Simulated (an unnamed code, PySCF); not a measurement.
Timings for C2H2Br2: r²SCAN, CCSD(T) and more

C2H2Br2 (SMILES C=C(Br)Br) has 6 atoms, and is taken here as neutral and with spin multiplicity 1. A run at the CCSD(T)/def2-SVP level (102 basis functions) needed 5.4 s in the unnamed code, on 2 threads of an AMD EPYC 7R43 (Zen 3).

Neighbour distances: C–Br 1.90 Å, C–C 1.34 Å, C–H 1.10 Å. Single points, run with the unnamed code. Each run used 2 threads of an AMD EPYC 7R43 (Zen 3).

Method   Basis                       Energy (hartree)  Correlation energy (hartree)  Wall time  Notes
MP2      def2-TZVPP (186 functions)  −5222.59783       −0.87742                      5.4 s      20 frozen orbitals
CCSD(T)  def2-SVP (102 functions)    −5221.77068       −0.77062                      5.4 s      20 frozen orbitals

No cost ratio is given, since the runs differ in settings.

Another geometry was used too. Neighbour distances: C–Br 1.88 Å, C–C 1.33 Å, C–H 1.09 Å. TDDFT calculation with polarisability, computed with PySCF 2.14.0 (with in-house routines). Settings: def2-SVPD (138 functions); density fitting; continuum solvent, dimethylsulfoxide; B3LYP (6 singlets). Result: lowest singlet excitation 4.92 eV, HOMO–LUMO gap 6.06 eV.

Another geometry was used too. Neighbour distances: C–Br 1.89 to 1.90 Å, C–C 1.32 Å, C–H 1.08 Å. Single point, run with the unnamed code. Settings: def2-SVP (102 functions); no search from other starts. r²SCAN-D4 took 1.4 s on 2 threads of an AMD EPYC 7R43 (Zen 3). Result: energy −5224.94903 hartree, HOMO–LUMO gap 5.00 eV.

The CCSD(T)/def2-SVP run was launched with:
    dft run input.yaml --threads 2 --pin off --max-ram 5220MiB --events-out events.jsonl --progress --plain --runs-dir runs

Times are wall-clock times, each measured once on a shared host, where other jobs can slow it. The times of the unnamed code are those of a development build of December 2026. Unless noted, its times include a search for a lower state from other starts. Results belong to these settings; their convergence is not shown here.
